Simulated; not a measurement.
Ge2H4: results and run times by method

Ge2H4 has 6 atoms, and is taken here as neutral and with spin multiplicity 3, which need not be its ground state. A run at the CCSDT(Q)/cc-pVTZ level (142 basis functions) needed 1.7 min, on one NVIDIA H100 GPU and 2 threads of an AMD EPYC 7R13 (Zen 3). Every run below took under five minutes.

Neighbour distances: Ge–Ge 2.42 Å, Ge–H 1.53 to 1.55 Å. Single points, run with an electronic-structure code. Settings: unrestricted.

Method    Basis                    Energy (hartree)  Correlation energy (hartree)  Dipole (D)  Wall time  Hardware                                            Notes
PBE       cc-pVTZ (142 functions)  −4155.76977       –                             –           12 s       1 × NVIDIA H100 + 2 threads, AMD EPYC 7R13 (Zen 3)
revPBE    cc-pVTZ (142 functions)  −4156.09188       –                             –           12 s       1 × NVIDIA H100 + 2 threads, AMD EPYC 7R13 (Zen 3)
r²SCAN    cc-pVTZ (142 functions)  −4156.39334       –                             0.51        11 s       1 × NVIDIA H100 + 2 threads, AMD EPYC 7R13 (Zen 3)  also forces
HF        cc-pVTZ (142 functions)  −4153.09170       –                             –           4.5 s      1 thread, AMD EPYC 7R13 (Zen 3)
B3LYP     cc-pVTZ (142 functions)  −4156.50912       –                             –           16 s       1 × NVIDIA H100 + 2 threads, AMD EPYC 7R13 (Zen 3)
HSE06     cc-pVDZ (74 functions)   −4155.74485       –                             –           4.0 s      1 thread, Intel Xeon Platinum 8375C (Ice Lake)
ωB97M-V   cc-pVTZ (142 functions)  −4156.16228       –                             0.49        25 s       1 × NVIDIA H100 + 2 threads, AMD EPYC 7R13 (Zen 3)  also forces
B2PLYP    cc-pVTZ (142 functions)  −4155.57670       –                             –           13 s       1 × NVIDIA H100 + 2 threads, AMD EPYC 7R13 (Zen 3)  28 frozen orbitals
RPA@PBE   cc-pVTZ (142 functions)  −4153.47754       −0.43783                      –           17 s       1 × NVIDIA H100 + 2 threads, AMD EPYC 7R13 (Zen 3)  28 frozen orbitals
CCSD(T)   cc-pVTZ (142 functions)  −4153.34128       −0.24953                      –           20 s       1 × NVIDIA H100 + 2 threads, AMD EPYC 7R13 (Zen 3)  28 frozen orbitals; also forces
CCSDT(Q)  cc-pVTZ (142 functions)  −4153.34292       −0.25117                      –           1.7 min    1 × NVIDIA H100 + 2 threads, AMD EPYC 7R13 (Zen 3)  28 frozen orbitals

No ratio to PBE/cc-pVTZ is drawn for the higher levels, because of different hardware or settings or searches for a lower state. CCSDT(Q)/cc-pVTZ lies 1.64 millihartree below CCSD(T)/cc-pVTZ.

Another geometry was used too. Neighbour distances: Ge–Ge 2.42 Å, Ge–H 1.47 to 1.67 Å. The geometry need not be a minimum. Single points, run with an electronic-structure code. Hardware for each run: 1 thread of an Intel Xeon Platinum 8375C (Ice Lake).

Method         Basis                   Energy (hartree)  Wall time  Notes
PBE            cc-pVDZ (74 functions)  −4155.61772       2.2 s      unrestricted
MRCISD+Q(4,4)  STO-3G (40 functions)   −4105.85204       1.8 s      restricted open-shell

No cost ratio is given, since the runs differ in settings.

The CCSDT(Q)/cc-pVTZ run was launched with:
    dft run in.yaml --threads 2 --pin off --events-out ev --progress --plain --max-ram 24576MiB --backend cuda --devices 0, --max-vram 18GiB

Times are wall-clock times, each measured once on a shared host, where other jobs can slow it. Other jobs may have used the GPU too. The program was a development build of December 2026, and later builds may differ in speed. Unless noted, its times include a search for a lower state from other starts. Results belong to these settings; their convergence is not shown here.
